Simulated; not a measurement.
# Al7N: results and run times by method

The system is a crystal of composition Al7N. A run at the r²SCAN level (8 atoms, 12×12×12 k mesh) took 37 s, on 1 thread of an Intel Xeon 6975P-C (Granite Rapids). Every run below took under five minutes.

Cell: 8 atoms, space group R3m, edges of 16.333 Å, angles of 10.5°, 15.57 Å³ per atom. Single points with forces and stress, run with an electronic-structure code. Settings: a 12×12×12 k mesh; no spin polarisation. Each run used 1 thread of an Intel Xeon 6975P-C (Granite Rapids).

| Method | Basis | Gap (eV) | Pressure (GPa) | Largest force (eV/Å) | Wall time | Notes |
| --- | --- | --- | --- | --- | --- | --- |
| PBE | PAW, 420 eV | none | 0.0 | 0.009 | 2.7 min | also bands on a path, DOS, Bader charges, populations and fields on a grid |
| r²SCAN | PAW, 500 eV | none | −3.0 | 0.208 | 37 s |  |

No cost ratio is given, since the runs differ in settings.

The r²SCAN run was launched with `dft run input.yaml --threads 1 --pin off --max-ram 2560MiB --backend cpu --events-out ev --progress --plain --runs-dir out`.

Each time is the wall time of a single run on a shared host, where other jobs can slow it. The times of the program are those of a development build of December 2026. Results belong to these settings; their convergence is not shown here.
